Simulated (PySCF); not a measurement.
# How long does PBE0 take for C7H9Cl?

C7H9Cl (SMILES ClC12CC3C(C1)C3C2) has 17 atoms, and is taken here as neutral and with spin multiplicity 1. An NMR calculation at the PBE0/pcSseg-2 level (421 basis functions) needed 3.3 min in PySCF, on 2 threads of an Intel Xeon at 2.5 GHz. Every run below took under five minutes.

Neighbour distances: C–Cl 1.76 Å, C–C 1.51 to 1.53 Å, C–H 1.08 to 1.09 Å. NMR calculations, computed with PySCF 2.14.0 (with in-house routines). Settings: pcSseg-2 (421 functions); density fitting. Each run used 2 threads of an Intel Xeon at 2.5 GHz.

| Method | Mean C shielding (ppm) | Mean H shielding (ppm) | HOMO–LUMO gap (eV) | Wall time | Notes |
| --- | --- | --- | --- | --- | --- |
| KT3 | 147.6 | 30.15 | 6.27 | 4.4 min |  |
| B97-2 | 149.3 | 30.19 | 8.15 | 3.3 min |  |
| PBE0 | 149.9 | 30.08 | 8.40 | 3.3 min | also field gradients |
| ωB97X-D | 150.1 | 30.20 | 11.91 | 4.5 min |  |

On like hardware and at like settings, ωB97X-D took about as long as KT3. No ratio to KT3 is drawn for PBE0, since the runs differ in settings.

Times are wall-clock times, each measured once on a shared host, where other jobs can slow it. The results hold for the settings shown, and need not be converged.
